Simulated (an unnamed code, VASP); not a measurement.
# The cost of calculations on B4SbAs3

The system is a crystal of composition B4SbAs3. A run at the HSE06 level (8 atoms, 4×4×2 k mesh) finished in 32 s in the unnamed code, on 4 threads of an AMD EPYC 9R45 (Zen 5).

Cell: 8 atoms, space group P-4m2, edges of 3.465, 3.465 and 9.820 Å, angles of 90°, 14.74 Å³ per atom. Single points with forces, stress and bands on a path, run with the unnamed code. Settings: no spin polarisation. Each run used 4 threads of an AMD EPYC 9R45 (Zen 5).
- PBE (plane waves to 420 eV with PAW; 8×8×4 mesh): 3.9 s; gap 0.87 eV, pressure 1.9 GPa, largest force 0.022 eV/Å
- r²SCAN (plane waves to 500 eV with PAW; 8×8×4 mesh): 4.8 s; gap 1.03 eV, pressure 0.0 GPa, largest force 0.005 eV/Å
- HSE06 (plane waves to 420 eV with PAW; 4×4×2 mesh): 32 s; gap 1.51 eV, pressure −1.1 GPa, largest force 0.013 eV/Å
- PBE0 (plane waves to 420 eV with PAW; 4×4×2 mesh): 34 s; gap 2.20 eV, pressure −1.2 GPa, largest force 0.017 eV/Å

No ratio to PBE is drawn for r²SCAN, HSE06 or PBE0, since the runs differ in settings.

Starting cell: 8 atoms, space group P-4m2, edges of 3.482, 3.482 and 9.875 Å, angles of 90°, 14.96 Å³ per atom. Relaxation of cell and atoms, computed with VASP 6.6.1. Settings: plane waves to 550 eV with PAW (As, B, Sb); a 6×6×2 k mesh; no spin polarisation. r²SCAN result: relaxed volume 14.78 Å³/atom, gap 1.03 eV.

The HSE06 run was launched with `dft run input.yaml --threads 4 --pin off --max-ram 6451MiB --backend cpu --events-out ev --progress --plain --runs-dir out`.

Each time is the wall time of a single run on a shared host, where other jobs can slow it. The unnamed code was a development build of December 2026, and later builds may differ in speed. Gaps are read on the k mesh, which can miss the band edges. The results hold for the settings shown, and need not be converged.
